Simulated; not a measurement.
# The cost of calculations on Mo2Si5

Mo2Si5 has 7 atoms, and is taken here with a charge of +1 and with spin multiplicity 2. A run at the CCSD(T)/def2-SVP level (152 basis functions) finished in 4.1 min, on 4 threads of an Arm Neoverse V2, building on an earlier run.

Neighbour distances: Mo–Mo 2.18 Å, Mo–Si 2.43 to 2.76 Å, Si–Si 2.29 to 2.70 Å. Single points, computed with an electronic-structure code. Settings: unrestricted; no search from other starts. Each run used 4 threads of an Arm Neoverse V2.

| Method | Basis | Energy (hartree) | Correlation energy (hartree) | Wall time | Notes |
| --- | --- | --- | --- | --- | --- |
| PBE-D4 | def2-TZVP (265 functions) | −1583.06736 | – | 20 s | core potential; started from an earlier run; also forces |
| r²SCAN-D4 | def2-TZVP (265 functions) | −1583.62299 | – | 50 s | core potential; started from an earlier run |
| HF | STO-3G (99 functions) | −9299.73249 | – | 8.5 s |  |
| HSE06-D4 | def2-TZVP (265 functions) | −1583.02398 | – | 44 s | core potential; started from an earlier run |
| PBE0-D4 | def2-TZVP (265 functions) | −1583.05389 | – | 56 s | core potential; started from an earlier run |
| MP2 | def2-TZVP (265 functions) | −1580.74658 | −1.33999 | 25 s | 25 frozen orbitals; core potential; started from an earlier run |
| CCSD(T) | def2-SVP (152 functions) | −1580.07425 | −1.22379 | 4.1 min | 25 frozen orbitals; core potential; started from an earlier run |

No ratio to PBE-D4/def2-TZVP is drawn for the higher levels, since the runs differ in settings. ⟨S²⟩ of the unrestricted determinant reaches 4.83, against 0.75 for a pure spin state. The T1 diagnostic reaches 0.097, so coupled cluster is less dependable here than usual.

The CCSD(T)/def2-SVP run was launched with `dft run in.yaml --threads 4 --pin off --events-out ev --progress --plain --max-ram 4787MiB`.

Times are wall-clock times, each measured once on a host shared with other jobs, which makes it rough. The times of the program are those of a development build of December 2026. Results belong to these settings; their convergence is not shown here.
